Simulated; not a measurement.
# The cost of calculations on RuAl3N

The system is a crystal of composition RuAl3N. A run at the r²SCAN level (10 atoms, 6×10×6 k mesh) finished in 6.8 min, on 1 thread of an AMD EPYC 7R43 (Zen 3). Every run below took under ten minutes.

Cell: 10 atoms, space group Pmma, edges of 6.077, 3.027 and 6.608 Å, angles of 90°, 12.16 Å³ per atom. Single points with forces and stress, computed with an electronic-structure code. Settings: no spin polarisation. Each run used 1 thread of an AMD EPYC 7R43 (Zen 3).
- PBE (plane waves to 420 eV with PAW; 4×6×4 mesh): 9.4 s; no gap, pressure 0.0 GPa, largest force 0.009 eV/Å
- r²SCAN (plane waves to 500 eV with PAW; 6×10×6 mesh; also bands on a path, DOS, Bader charges, populations and fields on a grid): 6.8 min; no gap, pressure −4.6 GPa, largest force 0.059 eV/Å

No cost ratio is given, since the runs differ in settings.

The r²SCAN run was launched with `dft run input.yaml --threads 1 --pin off --max-ram 2560MiB --backend cpu --events-out ev --progress --plain --runs-dir out`.

Times are wall-clock times, each measured once on a host shared with other jobs, which makes it rough. The program was a development build of December 2026, and later builds may differ in speed. Results belong to these settings; their convergence is not shown here.
